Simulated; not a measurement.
# What HF and CCSD(T) cost for BSiH4OF3

BSiH4OF3 (SMILES F[B-](F)(F)[OH+][SiH3]) has 10 atoms, and is taken here as neutral and with spin multiplicity 1. A run at the CCSD(T)/pcseg-1 level (108 basis functions) needed 2.9 min, on 1 thread of an Intel Xeon 6975P-C (Granite Rapids). Every run below took under five minutes.

Neighbour distances include: Si–O 1.71 Å, B–F 1.35 to 1.36 Å, B–O 1.70 Å, Si–H 1.47 to 1.48 Å. Single points with forces, computed with an electronic-structure code. Hardware for each run: 1 thread of an Intel Xeon 6975P-C (Granite Rapids).

| Method | Basis | Energy (hartree) | Correlation energy (hartree) | HOMO–LUMO gap (eV) | Dipole (D) | Wall time | Notes |
| --- | --- | --- | --- | --- | --- | --- | --- |
| HF | def2-SVP (108 functions) | −688.95305 | – | 16.83 | 5.37 | 4.5 s |  |
| B3LYP | 6-31G* (102 functions) | −691.70951 | – | 8.83 | 4.94 | 8.7 s |  |
| PBE0 | def2-SVP (108 functions) | −690.79994 | – | 9.64 | 5.10 | 8.1 s |  |
| CCSD(T) | pcseg-1 (108 functions) | −690.18262 | −0.96226 | – | – | 2.9 min | 10 frozen orbitals |

No ratio to HF/def2-SVP is drawn for B3LYP/6-31G*, PBE0/def2-SVP or CCSD(T)/pcseg-1, since the runs differ in settings.

The CCSD(T)/pcseg-1 run was launched with `dft run input.yaml --threads 1 --pin off --max-ram 2610MiB --events-out events.jsonl --progress --plain --runs-dir runs`.

Each time is the wall time of a single run on a shared host, where other jobs can slow it. The times of the program are those of a development build of December 2026. Unless noted, its times include a search for a lower state from other starts. Results belong to these settings; their convergence is not shown here.
